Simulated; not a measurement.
# Timings for Li19: PBE, CCSD(T) and more

Li19 has 19 atoms, and is taken here with a charge of +1 and with spin multiplicity 1. A run at the CCSD(T)/def2-SVP level (171 basis functions) needed 3.2 min, on 4 threads of an Arm Neoverse V2, building on an earlier run.

Neighbour distances: Li–Li 2.64 to 3.19 Å. Single points, run with an electronic-structure code. Settings: no search from other starts. Hardware for each run: 4 threads of an Arm Neoverse V2.

| Method | Basis | Energy (hartree) | Correlation energy (hartree) | HOMO–LUMO gap (eV) | Wall time | Notes |
| --- | --- | --- | --- | --- | --- | --- |
| PBE | def2-SVP (171 functions) | −142.30786 | – | 0.60 | 5.5 s | started from an earlier run |
| r²SCAN | def2-TZVP (266 functions) | −142.74094 | – | 0.70 | 14 s | started from an earlier run |
| HF | STO-3G (95 functions) | −139.36885 | – | 4.38 | 0.80 s |  |
| B3LYP | def2-TZVP (266 functions) | −142.91499 | – | 1.33 | 8.5 s | started from an earlier run |
| HSE06 | def2-TZVP (266 functions) | −142.48085 | – | 0.87 | 8.5 s | started from an earlier run |
| PBE0 | def2-SVP (171 functions) | −142.37921 | – | 1.48 | 6.5 s | started from an earlier run |
| MP2 | def2-TZVP (266 functions) | −142.31504 | −0.90812 | – | 9.5 s | no frozen orbitals; started from an earlier run |
| CCSD(T) | def2-SVP (171 functions) | −141.72730 | −0.45686 | – | 3.2 min | no frozen orbitals; started from an earlier run |

No ratio to PBE/def2-SVP is drawn for the higher levels, because of different settings or a start from an earlier run.

The CCSD(T)/def2-SVP run was launched with `dft run in.yaml --threads 4 --pin off --events-out ev --progress --plain --max-ram 4787MiB`.

Each time is the wall time of a single run on a shared host, where other jobs can slow it. The program was a development build of December 2026, and later builds may differ in speed. The results hold for the settings shown, and need not be converged.
